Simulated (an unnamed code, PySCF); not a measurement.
# What r²SCAN cost for C4H9PSi

C4H9PSi (SMILES CCC#C[SiH2]P) has 15 atoms, and is taken here as neutral and with spin multiplicity 1. A TDDFT calculation at the PBE0/def2-SVPD level (200 basis functions) finished in PySCF.

Neighbour distances include: Si–P 2.25 Å, Si–C 1.85 Å, C–C 1.21 to 1.53 Å, P–H 1.38 Å. Single points, computed with the unnamed code. Each run used 4 threads of an Arm Neoverse N1.
- r²SCAN-D4 (def2-SVP, 137 functions; no search from other starts): 2.4 s; energy −788.16998 hartree
- HF (STO-3G, 47 functions): 0.24 s; energy −777.33876 hartree

No ratio is drawn from the two times, since the runs differ in settings.

Another geometry was used too. Neighbour distances include: Si–P 2.25 Å, Si–C 1.84 Å, C–C 1.21 to 1.53 Å, P–H 1.38 Å. TDDFT calculation with polarisability and fields on a grid, computed with PySCF 2.14.0 (with in-house routines). Settings: def2-SVPD (200 functions); density fitting; PBE0 (6 singlets and 2 triplets). Result: lowest singlet excitation 5.85 eV, HOMO–LUMO gap 7.01 eV.

The r²SCAN-D4/def2-SVP run was launched with `dft run input.yaml --threads 4 --pin off --max-ram 7830MiB --events-out events.jsonl --progress --plain --runs-dir runs`.

Each time is the wall time of a single run on a shared host, where other jobs can slow it. The unnamed code was a development build of December 2026, and later builds may differ in speed. Unless noted, its times include a search for a lower state from other starts. Results belong to these settings; their convergence is not shown here.
